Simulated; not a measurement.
# What r²SCAN and PBE0 cost for C2H5FO3

C2H5FO3 (SMILES OCC(O)(O)F) has 11 atoms, and is taken here as neutral and with spin multiplicity 3, which need not be its ground state. A run at the PBE0/def2-SVPD level (172 basis functions) needed 20 s, on 2 threads of an Intel Xeon at 2.5 GHz (Skylake/Cascade Lake).

Neighbour distances include: C–F 1.40 Å, C–O 1.35 to 1.40 Å, C–C 1.52 Å, O–H 0.97 Å. Single point, computed with an electronic-structure code. Settings: def2-SVPD (172 functions); unrestricted. PBE0 took 20 s on 2 threads of an Intel Xeon at 2.5 GHz (Skylake/Cascade Lake). Result: energy −403.78633 hartree.

Another geometry was used too. Neighbour distances include: C–F 1.43 Å, C–O 1.35 to 1.40 Å, C–C 1.53 Å, O–H 0.97 Å. Single point, computed with an electronic-structure code. Settings: def2-SVP (109 functions); unrestricted; no search from other starts. r²SCAN-D4 took 6.9 s on 2 threads of an Intel Xeon at 2.5 GHz (Skylake/Cascade Lake). Result: energy −403.96250 hartree.

The PBE0/def2-SVPD run was launched with `dft run input.yaml --threads 2 --pin off --max-ram 4350MiB --events-out events.jsonl --progress --plain --runs-dir runs`.

Each time is the wall time of a single run on a host shared with other jobs, which makes it rough. The times of the program are those of a development build of December 2026. Unless noted, its times include a search for a lower state from other starts. The results hold for the settings shown, and need not be converged.
